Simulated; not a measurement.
# CH3AlCa at 2 levels of theory: results, times and hardware

CH3AlCa (SMILES [CH3][Al][Ca]) has 6 atoms, and is taken here as neutral and with spin multiplicity 3, which need not be its ground state. A run at the CCSD(T)/def2-TZVPP level (151 basis functions) took 72 s, on 2 threads of an Intel Xeon at 2.7 GHz. Every run below took under five minutes.

Neighbour distances: Ca–Al 2.96 Å, Al–C 1.98 Å, C–H 1.09 to 1.10 Å. Single points, computed with an electronic-structure code. Settings: unrestricted. Each run used 2 threads of an Intel Xeon at 2.7 GHz.
- PBE0 (def2-TZVPD, 143 functions; also forces): 23 s; energy −959.53955 hartree, dipole 1.52 D
- CCSD(T) (def2-TZVPP, 151 functions; 11 frozen orbitals): 72 s; energy −958.75988 hartree, correlation energy −0.48801 hartree

No cost ratio is given, since the runs differ in settings.

The CCSD(T)/def2-TZVPP run was launched with `dft run input.yaml --threads 2 --pin off --max-ram 4350MiB --events-out events.jsonl --progress --plain --runs-dir runs`.

Times are wall-clock times, each measured once on a host shared with other jobs, which makes it rough. The times of the program are those of a development build of December 2026. Unless noted, its times include a search for a lower state from other starts. Results belong to these settings; their convergence is not shown here.
